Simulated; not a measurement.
# LiW18Se36 at 4 levels of theory: results, times and hardware

The system is a supercell of composition LiW18Se36 with a charge of +1 per cell. A run at the HSE06 level (55 atoms, 1×1×1 shifted k mesh) took 48 s, on one NVIDIA H100 GPU and 2 threads of an AMD EPYC 7R13 (Zen 3), building on an earlier run. Every run below took under a minute.

Cell: 55 atoms, edges of 9.750, 9.750 and 12.826 Å, angles of 90°, 90° and 120°, 19.20 Å³ per atom. Single points with forces, run with an electronic-structure code. Settings: a 1×1×1 shifted k mesh; no spin polarisation. Each run used one NVIDIA H100 GPU and 2 threads of an AMD EPYC 7R13 (Zen 3).

| Method | Basis | Gap (eV) | Largest force (eV/Å) | Wall time | Notes |
| --- | --- | --- | --- | --- | --- |
| LDA | PAW (an earlier set), 420 eV | 1.60 | 0.507 | 9.0 s |  |
| PBE | PAW (an earlier set), 550 eV | 1.65 | 0.016 | 7.1 s |  |
| r²SCAN | PAW (an earlier set), 500 eV | 1.80 | 0.385 | 9.0 s |  |
| HSE06 | PAW (an earlier set), 420 eV | – | 0.568 | 48 s | started from an earlier run; also populations and analysis of states |

No ratio to PBE is drawn for r²SCAN or HSE06, since the runs differ in settings. At one k point in this cell, the results of HSE06 may be off.

Times are wall-clock times, each measured once on a shared host, where other jobs can slow it. Other jobs may have used the GPU too. The times of the program are those of a development build of December 2026. Gaps lie between the cell's highest filled and lowest empty level on the k mesh. The 1×1×1 mesh is coarse, and a denser one would cost more. The results hold for the settings shown, and need not be converged.
